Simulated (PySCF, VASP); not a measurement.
Timings for BH: G₀W₀@PBE0 and more

The system is BH in a periodic box. A run at the G₀W₀@PBE0 level (2 atoms, 1×1×1 k mesh) took 1.1 s in PySCF, on 2 threads of an Intel Xeon 6975P-C (Granite Rapids), building on an earlier run.

Cell: 2 atoms, edges of 9.000, 9.000 and 11.000 Å, angles of 90°. Single points, computed with PySCF 2.14.0. Settings: Gaussian basis cc-pvdz (all-electron); a 1×1×1 k mesh; no spin polarisation; integrals read from an earlier run. Each run used 2 threads of an Intel Xeon 6975P-C (Granite Rapids).

Method     Gap (eV)  Correlation energy (eV/atom)  Wall time  Notes
RPA@PBE    –         −2.023                        1.5 s      1 frozen band; time includes a second solve with a finite-size correction
G₀W₀@PBE0  9.87      –                             1.1 s      1 frozen band

No ratio is drawn from the two times, because of a start from an earlier run. The 9.87 eV of G₀W₀@PBE0 is a quasiparticle gap; its starting point has 4.33 eV.

Cell: 2 atoms, edges of 9.000, 9.000 and 11.000 Å, angles of 90°. Its atoms' positions may differ from those above. Single point with forces, run with VASP 6.6.1. Settings: plane waves to 580 eV with PAW (B, H); a 1×1×1 k mesh; no spin polarisation. PBEsol result: gap 2.02 eV, largest force 0.775 eV/Å.

The forces show that the atoms are well away from equilibrium. A busy host probably lengthened the run of PBEsol.

The G₀W₀@PBE0 run was launched with:
    OMP_NUM_THREADS=2 python -u run.py > log

Times are wall-clock times, each measured once on a host shared with other jobs, which makes it rough. Gaps lie between the cell's highest filled and lowest empty level on the k mesh. The results hold for the settings shown, and need not be converged.
